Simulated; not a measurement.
CH4BLiSi at 2 levels of theory: results, times and hardware

CH4BLiSi has 8 atoms, and is taken here as neutral and with spin multiplicity 3, which need not be its ground state. A run at the r²SCAN-D4/def2-SVP level (75 basis functions) finished in 4.5 s, on 1 thread of an Arm Neoverse V1. Every run below took under ten seconds.

Neighbour distances include: Si–C 1.96 Å, Li–Si 2.40 Å, B–C 1.53 Å, Li–B 2.49 Å. Single points, run with an electronic-structure code. Settings: unrestricted. Each one ran with 1 thread of an Arm Neoverse V1.

Method     Basis                    Energy (hartree)  Wall time  Notes
r²SCAN-D4  def2-SVP (75 functions)  −362.08041        4.5 s      no search from other starts
HF         STO-3G (28 functions)    −356.97651        0.48 s

No cost ratio is given, since the runs differ in settings.

The r²SCAN-D4/def2-SVP run was launched with:
    dft run input.yaml --threads 1 --pin off --max-ram 2610MiB --events-out events.jsonl --progress --plain --runs-dir runs

Times are wall-clock times, each measured once on a host shared with other jobs, which makes it rough. The times of the program are those of a development build of December 2026. Unless noted, its times include a search for a lower state from other starts. Results belong to these settings; their convergence is not shown here.
